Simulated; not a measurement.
# MoGe2: results and run times by method

The system is a crystal of composition MoGe2. A relaxation of cell and atoms at the HSE06 level (3 atoms, 6×6×6 k mesh) needed 2.1 min, on one NVIDIA H100 GPU and 2 threads of an AMD EPYC 7R13 (Zen 3).

Starting cell: 3 atoms, space group I4/mmm, edges of 4.719 Å, angles of 138.8°, 138.8° and 59.7°, 15.04 Å³ per atom. Relaxations of cell and atoms, computed with an electronic-structure code. Settings: no spin polarisation.

| Method | Basis | k mesh | Relaxed volume (Å³/atom) | Gap (eV) | Wall time | Hardware | Notes |
| --- | --- | --- | --- | --- | --- | --- | --- |
| PBE | PAW, 420 eV | 18×18×18 | 15.38 | none | 2.4 min | 1 thread, Arm Neoverse V1 |  |
| r²SCAN | PAW, 500 eV | 15×15×15 | 15.04 | none | 2.9 min | 1 thread, Arm Neoverse V1 | also fields on a grid |
| HSE06 | PAW, 420 eV | 6×6×6 | 14.83 | none | 2.1 min | 1 × NVIDIA H100 + 2 threads, AMD EPYC 7R13 (Zen 3) |  |
| PBE0 | PAW, 420 eV | 6×6×6 | 14.79 | none | 2.3 min | 1 × NVIDIA H100 + 2 threads, AMD EPYC 7R13 (Zen 3) | also fields on a grid |

No ratio to PBE is drawn for r²SCAN, HSE06 or PBE0, since the runs differ in hardware or settings.

The r²SCAN run was launched with `dft run input.yaml --threads 1 --pin off --max-ram 3072MiB --backend cpu --events-out ev --progress --plain --runs-dir out`.

Each time is the wall time of a single run on a host shared with other jobs, which makes it rough. Other jobs may have used the GPU too. The program was a development build of December 2026, and later builds may differ in speed. The results hold for the settings shown, and need not be converged.
